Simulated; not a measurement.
# What PBE and PBE0 cost for C36H24N2

C36H24N2 has 62 atoms, and is taken here with a charge of +1 and with spin multiplicity 2. A run at the PBE0-D4/def2-SVP level (652 basis functions) took 9.0 s, on one NVIDIA H100 GPU and 2 threads of an AMD EPYC 7R13 (Zen 3). Every run below took under ten seconds.

Neighbour distances: C–N 1.40 to 1.41 Å, C–C 1.40 to 1.48 Å, C–H 1.10 Å. Single points, computed with an electronic-structure code. Settings: def2-SVP (652 functions); unrestricted; no search from other starts; density fitting. Each one ran with one NVIDIA H100 GPU and 2 threads of an AMD EPYC 7R13 (Zen 3).

| Method | Energy (hartree) | Wall time | Notes |
| --- | --- | --- | --- |
| PBE-D4 | −1492.79961 | 8.0 s | started from an earlier run |
| revPBE-D4 | −1494.48132 | 7.5 s | started from an earlier run |
| PBE0-D4 | −1492.89858 | 9.0 s |  |

No ratio to PBE-D4 is drawn for PBE0-D4, since the runs differ in settings.

The PBE0-D4 run was launched with `dft run in.yaml --threads 2 --pin off --events-out ev --progress --plain --max-ram 20480MiB --backend cuda --devices 0, --max-vram 18GiB`.

Each time is the wall time of a single run on a shared host, where other jobs can slow it. Other jobs may have used the GPU too. The program was a development build of December 2026, and later builds may differ in speed. The results hold for the settings shown, and need not be converged.
